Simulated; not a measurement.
# How long does CCSD(T) take for Mg4H3?

Mg4H3 has 7 atoms, and is taken here as neutral and with spin multiplicity 4, which need not be its ground state. A run at the CCSD(T)/def2-SVP level (87 basis functions) needed 25 s, on 4 threads of an Arm Neoverse V2, building on an earlier run. Every run below took under a minute.

Neighbour distances: Mg–Mg 2.69 to 3.31 Å, Mg–H 1.72 to 1.86 Å. Single points, computed with an electronic-structure code. Settings: unrestricted; no search from other starts. Each run used 4 threads of an Arm Neoverse V2.

| Method | Basis | Energy (hartree) | Correlation energy (hartree) | Wall time | Notes |
| --- | --- | --- | --- | --- | --- |
| PBE-D4 | def2-TZVP (146 functions) | −801.52265 | – | 2.5 s | started from an earlier run |
| B97M-V | def2-TZVP (146 functions) | −801.85926 | – | 10 s | started from an earlier run |
| r²SCAN-D4 | def2-TZVP (146 functions) | −801.91479 | – | 7.0 s | started from an earlier run |
| HF | STO-3G (39 functions) | −789.74316 | – | 0.15 s |  |
| BHLYP-D4 | def2-TZVP (146 functions) | −802.00989 | – | 4.6 s | started from an earlier run |
| CAM-B3LYP-D4 | def2-TZVP (146 functions) | −802.00066 | – | 4.4 s | started from an earlier run |
| PBE0-D4 | def2-TZVP (146 functions) | −801.59925 | – | 3.4 s | started from an earlier run |
| MP2 | def2-TZVP (146 functions) | −800.88062 | −0.78618 | 2.3 s | 4 frozen orbitals; started from an earlier run |
| RPA@PBE | def2-TZVP (146 functions) | −801.35049 | −1.29279 | 4.6 s | 4 frozen orbitals; started from an earlier run |
| CCSD(T) | def2-SVP (87 functions) | −800.01146 | −0.20585 | 25 s | 4 frozen orbitals; started from an earlier run |

No ratio to PBE-D4/def2-TZVP is drawn for the higher levels, because of different settings or a start from an earlier run.

The CCSD(T)/def2-SVP run was launched with `dft run in.yaml --threads 4 --pin off --events-out ev --progress --plain --max-ram 3916MiB`.

Times are wall-clock times, each measured once on a host shared with other jobs, which makes it rough. The times of the program are those of a development build of December 2026. Results belong to these settings; their convergence is not shown here.
